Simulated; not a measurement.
# What LDA and CCSD(T) cost for C2H5F2NSi

C2H5F2NSi (SMILES C[SiH]1NC1(F)F) has 11 atoms, and is taken here as neutral and with spin multiplicity 1. A run at the CCSD(T)/def2-TZVPP level (267 basis functions) took 4.7 min, on 4 threads of an Arm Neoverse V2. Every run below took under five minutes.

Neighbour distances include: Si–N 1.71 Å, Si–C 1.85 Å, C–F 1.36 Å, C–N 1.39 Å. Single points, computed with an electronic-structure code. Each run used 4 threads of an Arm Neoverse V2.

| Method | Basis | Energy (hartree) | Correlation energy (hartree) | HOMO–LUMO gap (eV) | Dipole (D) | Wall time | Notes |
| --- | --- | --- | --- | --- | --- | --- | --- |
| LDA | def2-TZVPP (267 functions) | −619.70241 | – | 5.18 | – | 1.2 s |  |
| revPBE-D4 | def2-TZVPP (267 functions) | −623.14856 | – | 5.22 | – | 2.0 s |  |
| B97M-V | def2-TZVPP (267 functions) | −623.13806 | – | 5.74 | – | 10 s |  |
| r²SCAN-D4 | def2-TZVPP (267 functions) | −623.11075 | – | 5.77 | 3.33 | 5.5 s | also forces |
| BHLYP-D4 | def2-TZVPP (267 functions) | −623.14297 | – | 9.55 | – | 3.3 s |  |
| HSE06-D4 | def2-TZVPP (267 functions) | −622.80884 | – | 6.64 | – | 3.5 s |  |
| PBE0-D4 | def2-TZVPP (267 functions) | −622.83097 | – | 7.42 | – | 3.1 s |  |
| B2PLYP | def2-TZVPP (267 functions) | −622.94916 | – | – | – | 6.0 s | 10 frozen orbitals |
| MP2 | def2-QZVPP (505 functions) | −622.30794 | −1.24768 | – | – | 24 s | 10 frozen orbitals |
| RPA@PBE | def2-TZVPP (267 functions) | −622.77751 | −1.81734 | – | – | 6.5 s | 10 frozen orbitals |
| CCSD(T) | def2-TZVPP (267 functions) | −622.26492 | −1.22864 | – | – | 4.7 min | 10 frozen orbitals |

At the same numerical settings on the same kind of machine, B2PLYP/def2-TZVPP took about 4.8 times as long as LDA/def2-TZVPP, RPA@PBE/def2-TZVPP about 5.2 times and CCSD(T)/def2-TZVPP about 220 times. No ratio to LDA/def2-TZVPP is drawn for r²SCAN-D4/def2-TZVPP or MP2/def2-QZVPP, since the runs differ in settings.

The CCSD(T)/def2-TZVPP run was launched with `dft run in.yaml --threads 4 --pin off --events-out ev --progress --plain --max-ram 10444MiB`.

Each time is the wall time of a single run on a host shared with other jobs, which makes it rough. The program was a development build of December 2026, and later builds may differ in speed. Unless noted, its times include a search for a lower state from other starts. The results hold for the settings shown, and need not be converged.
